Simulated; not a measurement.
# What r²SCAN and CCSD(T) cost for SnGeH3F

SnGeH3F (SMILES [F][GeH2][SnH]) has 6 atoms, and is taken here as neutral and with spin multiplicity 1. A run at the CCSD(T)/def2-TZVP level (147 basis functions) finished in 29 s, on 1 thread of an Intel Xeon 6975P-C (Granite Rapids).

Neighbour distances: Sn–Ge 2.71 Å, Ge–F 1.77 Å, Sn–H 1.79 Å, Ge–H 1.56 Å. Single points, computed with an electronic-structure code. Settings: core potential. Hardware for each run: 1 thread of an Intel Xeon 6975P-C (Granite Rapids).

| Method | Basis | Energy (hartree) | Correlation energy (hartree) | HOMO–LUMO gap (eV) | Dipole (D) | Wall time | Notes |
| --- | --- | --- | --- | --- | --- | --- | --- |
| PBE0 | def2-TZVPD (177 functions) | −2392.65814 | – | 3.27 | 2.85 | 5.4 s | also forces |
| CCSD(T) | def2-TZVP (147 functions) | −2390.80579 | −0.83843 | – | – | 29 s | 14 frozen orbitals |

No ratio is drawn from the two times, since the runs differ in settings.

Another geometry was used too. Neighbour distances: Sn–Ge 2.66 Å, Ge–F 1.81 Å, Sn–H 1.80 Å, Ge–H 1.54 Å. Single point, computed with an electronic-structure code. Settings: def2-SVP (87 functions); no search from other starts; core potential. r²SCAN-D4 took 1.3 s on 1 thread of an Intel Xeon 6975P-C (Granite Rapids). Result: energy −2392.63615 hartree, HOMO–LUMO gap 2.01 eV.

The CCSD(T)/def2-TZVP run was launched with `dft run input.yaml --threads 1 --pin off --max-ram 2610MiB --events-out events.jsonl --progress --plain --runs-dir runs`.

Times are wall-clock times, each measured once on a host shared with other jobs, which makes it rough. The times of the program are those of a development build of December 2026. Unless noted, its times include a search for a lower state from other starts. Results belong to these settings; their convergence is not shown here.
